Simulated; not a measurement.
# The cost of calculations on CH2OSSi

CH2OSSi has 6 atoms, and is taken here as neutral and with spin multiplicity 1. A run at the CCSD(T)/def2-TZVPP level (174 basis functions) needed 28 s, on 2 threads of an Arm Neoverse V2. Every run below took under a minute.

Neighbour distances include: Si–S 2.04 Å, S–O 1.82 Å, Si–O 1.64 Å, Si–C 1.68 Å. Single points, run with an electronic-structure code. Settings: def2-TZVPP (174 functions). Hardware for each run: 2 threads of an Arm Neoverse V2.

| Method | Energy (hartree) | Correlation energy (hartree) | HOMO–LUMO gap (eV) | Wall time | Notes |
| --- | --- | --- | --- | --- | --- |
| PBE-D4 | −801.78798 | – | – | 1.6 s |  |
| r²SCAN-D4 | −802.11240 | – | – | 3.5 s |  |
| B3LYP-D4 | −802.26691 | – | – | 2.2 s |  |
| PBE0-D4 | −801.83737 | – | 4.26 | 2.2 s |  |
| ωB97M-V | −802.14804 | – | – | 7.0 s |  |
| CCSD(T) | −801.08721 | −0.74048 | – | 28 s | 12 frozen orbitals |

On like hardware and at like settings, r²SCAN-D4 took about 2.2 times as long as PBE-D4, ωB97M-V about 4.5 times and CCSD(T) about 18 times.

The CCSD(T) run was launched with `dft run in.yaml --threads 2 --pin off --events-out ev --progress --plain --max-ram 4352MiB`.

Each time is the wall time of a single run on a host shared with other jobs, which makes it rough. The times of the program are those of a development build of December 2026. Unless noted, its times include a search for a lower state from other starts. Results belong to these settings; their convergence is not shown here.
